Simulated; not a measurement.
# Timings for SnSi3H9Cl: r²SCAN, CCSD(T) and more

SnSi3H9Cl (SMILES [SiH3][SnH]([SiH3])[SiH2]Cl) has 14 atoms, and is taken here as neutral and with spin multiplicity 1. A run at the CCSD(T)/def2-SVP level (143 basis functions) took 29 s, on 2 threads of an Arm Neoverse V2.

Neighbour distances: Sn–Si 2.57 Å, Si–Cl 2.09 Å, Sn–H 1.72 Å, Si–H 1.49 to 1.50 Å. Single points, computed with an electronic-structure code. Settings: core potential. Each run used 2 threads of an Arm Neoverse V2.

| Method | Basis | Energy (hartree) | Correlation energy (hartree) | Wall time | Notes |
| --- | --- | --- | --- | --- | --- |
| MP2 | def2-TZVPP (344 functions) | −1545.88814 | −0.90338 | 14 s | 24 frozen orbitals |
| CCSD(T) | def2-SVP (143 functions) | −1545.16652 | −0.65714 | 29 s | 24 frozen orbitals |

No cost ratio is given, since the runs differ in settings.

Another geometry was used too. Neighbour distances: Sn–Si 2.55 Å, Si–Cl 2.01 Å, Sn–H 1.70 Å, Si–H 1.46 Å. Single point, computed with an electronic-structure code. Settings: def2-SVP (143 functions); no search from other starts; core potential. r²SCAN-D4 took 3.3 s on 2 threads of an Arm Neoverse V2. Result: energy −1547.97013 hartree, HOMO–LUMO gap 5.45 eV.

The CCSD(T)/def2-SVP run was launched with `dft run input.yaml --threads 2 --pin off --max-ram 6090MiB --events-out events.jsonl --progress --plain --runs-dir runs`.

Times are wall-clock times, each measured once on a host shared with other jobs, which makes it rough. The program was a development build of December 2026, and later builds may differ in speed. Unless noted, its times include a search for a lower state from other starts. Results belong to these settings; their convergence is not shown here.
